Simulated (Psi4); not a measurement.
# What PBE and PBE0 cost for CH3FSi

CH3FSi (SMILES F[C][SiH3]) has 6 atoms, and is taken here as neutral and with spin multiplicity 3, which need not be its ground state. A run at the PBE0/def2-SVP level (61 basis functions) finished in 37 s in Psi4, on 1 thread of an Intel Xeon Platinum 8259CL (Cascade Lake). Every run below took under a minute.

Neighbour distances: Si–C 1.84 Å, C–F 1.32 Å, Si–H 1.46 to 1.47 Å. Single points, run with Psi4 1.11. Settings: unrestricted.

| Method | Basis | Energy (hartree) | Dipole (D) | Wall time | Hardware | Notes |
| --- | --- | --- | --- | --- | --- | --- |
| PBE | 3-21G (37 functions) | −426.48042 | 0.98 | 7.2 s | 1 thread, Intel Xeon 6975P-C (Granite Rapids) |  |
| HF | 3-21G (37 functions) | −425.57779 | 1.78 | 1.4 s | 1 thread, Intel Xeon 6975P-C (Granite Rapids) | also forces |
| B3LYP | 6-31G* (55 functions) | −429.09631 | 0.97 | 10 s | 1 thread, Intel Xeon 6975P-C (Granite Rapids) | Cartesian functions; also forces |
| PBE0 | def2-SVP (61 functions) | −428.63128 | 1.07 | 37 s | 1 thread, Intel Xeon Platinum 8259CL (Cascade Lake) | also forces |
| ωB97M-D3(BJ) | pcseg-2 (136 functions) | −429.22967 | 1.14 | 23 s | 1 thread, Intel Xeon 6975P-C (Granite Rapids) | density fitting; also forces |

No ratio to PBE/3-21G is drawn for B3LYP/6-31G*, PBE0/def2-SVP or ωB97M-D3(BJ)/pcseg-2, since the runs differ in hardware or settings.

The PBE0/def2-SVP run was launched with `python calc.py`.

Times are wall-clock times, each measured once on a shared host, where other jobs can slow it. Results belong to these settings; their convergence is not shown here.
